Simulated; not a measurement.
# How long does CCSD(T) take for CH6NO2Sb?

CH6NO2Sb (SMILES OC(O)[NH][SbH2]) has 11 atoms, and is taken here as neutral and with spin multiplicity 1. A run at the CCSD(T)/def2-TZVPP level (258 basis functions) finished in 6.1 min, on 4 threads of an Arm Neoverse V1. Every run below took under ten minutes.

Neighbour distances include: Sb–N 2.05 Å, C–O 1.39 to 1.43 Å, C–N 1.41 Å, Sb–H 1.71 to 1.72 Å. Single points, run with an electronic-structure code. Settings: core potential. Each one ran with 4 threads of an Arm Neoverse V1.

| Method | Basis | Energy (hartree) | Correlation energy (hartree) | HOMO–LUMO gap (eV) | Dipole (D) | Wall time | Notes |
| --- | --- | --- | --- | --- | --- | --- | --- |
| BLYP-D4 | def2-TZVPP (258 functions) | −487.16614 | – | 4.52 | – | 2.3 s |  |
| revPBE-D4 | def2-TZVPP (258 functions) | −487.25611 | – | 4.59 | – | 2.2 s |  |
| B97M-V | def2-TZVPP (258 functions) | −487.20616 | – | 5.12 | – | 12 s |  |
| r²SCAN-D4 | def2-TZVPP (258 functions) | −487.22982 | – | 5.13 | 2.20 | 5.5 s | also forces |
| HSE06-D4 | def2-TZVPP (258 functions) | −486.98970 | – | 5.98 | – | 3.6 s |  |
| PBE0-D4 | def2-TZVPP (258 functions) | −487.00386 | – | 6.75 | – | 3.4 s |  |
| r²SCAN0-D4 | def2-TZVPP (258 functions) | −487.16248 | – | 7.12 | – | 6.0 s |  |
| PBE-QIDH | def2-TZVPP (258 functions) | −486.76317 | – | – | – | 7.0 s | 8 frozen orbitals |
| MP2 | def2-QZVPP (490 functions) | −486.41849 | −1.52318 | – | – | 26 s | 8 frozen orbitals |
| RPA@PBE | def2-TZVPP (258 functions) | −486.65875 | −1.84535 | – | – | 9.0 s | 8 frozen orbitals |
| CCSD(T) | def2-TZVPP (258 functions) | −486.16023 | −1.27855 | – | – | 6.1 min | 8 frozen orbitals |

With matching settings and hardware, PBE-QIDH/def2-TZVPP took about 3.0 times as long as BLYP-D4/def2-TZVPP, RPA@PBE/def2-TZVPP about 3.9 times and CCSD(T)/def2-TZVPP about 160 times. No ratio to BLYP-D4/def2-TZVPP is drawn for r²SCAN-D4/def2-TZVPP or MP2/def2-QZVPP, since the runs differ in settings.

The CCSD(T)/def2-TZVPP run was launched with `dft run in.yaml --threads 4 --pin off --events-out ev --progress --plain --max-ram 10444MiB`.

Times are wall-clock times, each measured once on a host shared with other jobs, which makes it rough. The program was a development build of December 2026, and later builds may differ in speed. Unless noted, its times include a search for a lower state from other starts. The results hold for the settings shown, and need not be converged.
